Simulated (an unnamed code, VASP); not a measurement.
# The cost of calculations on MoPd3As4

The system is a crystal of composition MoPd3As4. A relaxation of cell and atoms at the r²SCAN+rVV10 level (8 atoms, 6×6×2 k mesh) needed 65 min in VASP, with 1 MPI rank on an AMD EPYC (Zen 5).

Starting cell: 8 atoms, space group P4/mmm, edges of 3.629, 3.629 and 10.301 Å, angles of 90°, 16.96 Å³ per atom. Relaxation of cell and atoms, run with VASP 6.6.1. Settings: plane waves to 550 eV with PAW (As, Mo_sv, Pd); a 6×6×2 k mesh; no spin polarisation. r²SCAN+rVV10 took 65 min with 1 MPI rank on an AMD EPYC (Zen 5). Result: relaxed volume 17.27 Å³/atom, no gap.

The time of r²SCAN+rVV10 includes a first relaxation with PBE, which took 10 min.

Starting cell: 8 atoms, space group P4/mmm, edges of 4.140, 4.140 and 10.363 Å, angles of 90°, 22.20 Å³ per atom. Relaxation of cell and atoms, run with the unnamed code. Settings: plane waves to 420 eV with PAW; a 6×6×2 k mesh; no spin polarisation; PBEsol on 4 threads of an Arm Neoverse V1. Result: relaxed volume 17.49 Å³/atom, no gap.

Each step of the r²SCAN+rVV10 run was launched with `mpirun -np 1 vasp_std > vasp.out`.

Each time is the wall time of a single run on a shared host, where other jobs can slow it. The unnamed code was a development build of December 2026. The results hold for the settings shown, and need not be converged.
